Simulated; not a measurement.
# Timings for CH4ClFSSn: PBE, CCSD(T) and more

CH4ClFSSn (SMILES FC[S][SnH2][Cl]) has 9 atoms, and is taken here as neutral and with spin multiplicity 1. A run at the CCSD(T)/def2-TZVPP level (252 basis functions) took 8.0 min, on 4 threads of an Arm Neoverse N1. Every run below took under ten minutes.

Neighbour distances include: Sn–Cl 2.34 Å, Sn–S 2.39 Å, C–S 1.80 Å, C–F 1.37 Å. Single points, computed with an electronic-structure code. Settings: core potential. Each run used 4 threads of an Arm Neoverse N1.

| Method | Basis | Energy (hartree) | Correlation energy (hartree) | HOMO–LUMO gap (eV) | Dipole (D) | Wall time | Notes |
| --- | --- | --- | --- | --- | --- | --- | --- |
| PBE-D4 | def2-TZVPP (252 functions) | −1212.68126 | – | 4.33 | 1.09 | 4.9 s | also forces |
| r²SCAN-D4 | def2-TZVPP (252 functions) | −1213.14602 | – | 4.85 | 1.13 | 11 s | also forces |
| B3LYP-D4 | def2-TZVPP (252 functions) | −1213.30580 | – | 5.92 | 1.19 | 11 s | also forces |
| PBE0-D4 | def2-TZVPP (252 functions) | −1212.76500 | – | 6.45 | – | 7.0 s |  |
| ωB97X-V | def2-TZVPP (252 functions) | −1212.99467 | – | 10.84 | – | 16 s |  |
| B2PLYP | def2-TZVPP (252 functions) | −1212.62545 | – | – | – | 12 s | 16 frozen orbitals |
| MP2 | def2-QZVPP (456 functions) | −1211.57785 | −1.39206 | – | – | 37 s | 16 frozen orbitals |
| CCSD(T) | def2-TZVPP (252 functions) | −1211.34395 | −1.19062 | – | – | 8.0 min | 16 frozen orbitals |

On like hardware and at like settings, r²SCAN-D4/def2-TZVPP took about 2.2 times as long as PBE-D4/def2-TZVPP, and B3LYP-D4/def2-TZVPP about 2.2 times. No ratio to PBE-D4/def2-TZVPP is drawn for the other higher levels, since the runs differ in settings.

The CCSD(T)/def2-TZVPP run was launched with `dft run in.yaml --threads 4 --pin off --events-out ev --progress --plain --max-ram 10444MiB`.

Times are wall-clock times, each measured once on a shared host, where other jobs can slow it. The program was a development build of December 2026, and later builds may differ in speed. Unless noted, its times include a search for a lower state from other starts. The results hold for the settings shown, and need not be converged.
